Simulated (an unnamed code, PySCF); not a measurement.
# The cost of calculations on C5H7PS

C5H7PS (SMILES CC1=C[PH](=S)C=C1) has 14 atoms, and is taken here as neutral and with spin multiplicity 1.

Neighbour distances include: P–S 1.93 Å, C–P 1.80 to 1.81 Å, C–C 1.34 to 1.49 Å, P–H 1.40 Å. Single points, run with the unnamed code. Hardware for each run: 4 threads of an Arm Neoverse V1.
- r²SCAN-D4 (def2-SVP, 141 functions; no search from other starts): 2.0 s; energy −933.72639 hartree
- HF (STO-3G, 50 functions): 0.20 s; energy −921.07293 hartree

No ratio is drawn from the two times, since the runs differ in settings.

Another geometry was used too. Neighbour distances include: P–S 2.00 Å, C–P 1.84 to 1.89 Å, C–C 1.30 to 1.55 Å, P–H 1.32 Å. TDDFT calculation with polarisability, run with PySCF 2.14.0 (with in-house routines). Settings: def2-SVPD (207 functions); density fitting; PBE0 (5 singlets and 2 triplets). Result: lowest singlet excitation 3.17 eV, HOMO–LUMO gap 4.38 eV.

The r²SCAN-D4/def2-SVP run was launched with `dft run input.yaml --threads 4 --pin off --max-ram 7830MiB --events-out events.jsonl --progress --plain --runs-dir runs`.

Times are wall-clock times, each measured once on a shared host, where other jobs can slow it. The times of the unnamed code are those of a development build of December 2026. Unless noted, its times include a search for a lower state from other starts. The results hold for the settings shown, and need not be converged.
